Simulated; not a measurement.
# SiC at 4 levels of theory: results, times and hardware

The system is a crystal of composition SiC. A run at the HSE06 level (8 atoms, 10×4×6 k mesh) finished in 12 min, on 4 threads of an Intel Xeon at 2.5 GHz (Skylake/Cascade Lake).

Starting cell: 8 atoms, space group Pm, edges of 3.181, 5.510 and 5.510 Å, angles of 109.5°, 90° and 90°, 11.38 Å³ per atom. Relaxations of cell and atoms, computed with an electronic-structure code. Settings: a 6×4×4 k mesh; no spin polarisation.
- PBE (plane waves to 420 eV with PAW (an earlier set)): 20 s on 4 threads of an Arm Neoverse V1; relaxed volume 11.05 Å³/atom, no gap
- PBEsol (plane waves to 420 eV with PAW (an earlier set)): 95 s on 4 threads of an Arm Neoverse V1; relaxed volume 10.05 Å³/atom, no gap
- r²SCAN (plane waves to 500 eV with PAW (an earlier set)): 39 s on 4 threads of an Intel Xeon 6975P-C (Granite Rapids); relaxed volume 12.26 Å³/atom, no gap

No ratio to PBE is drawn for r²SCAN, since the runs differ in hardware and settings.

Another cell: 8 atoms, space group Pm, edges of 2.678, 6.836 and 4.777 Å, angles of 110.3°, 90° and 90°, 10.25 Å³ per atom. Single points with forces, stress and bands on a path, computed with an electronic-structure code. Settings: plane waves to 420 eV with PAW; no spin polarisation.
- PBEsol (14×6×8 mesh; also DOS and fields on a grid): 33 s on 4 threads of an Intel Xeon Platinum 8259CL (Cascade Lake); no gap, pressure 0.0 GPa, largest force 0.001 eV/Å
- HSE06 (10×4×6 mesh): 12 min on 4 threads of an Intel Xeon at 2.5 GHz (Skylake/Cascade Lake); no gap, pressure −0.8 GPa, largest force 0.661 eV/Å

No ratio is drawn from the two times, since the runs differ in hardware and settings.

The HSE06 run was launched with `dft run input.yaml --threads 4 --pin off --max-ram 10240MiB --backend cpu --events-out ev --progress --plain --runs-dir out`.

Times are wall-clock times, each measured once on a shared host, where other jobs can slow it. The program was a development build of December 2026, and later builds may differ in speed. The results hold for the settings shown, and need not be converged.
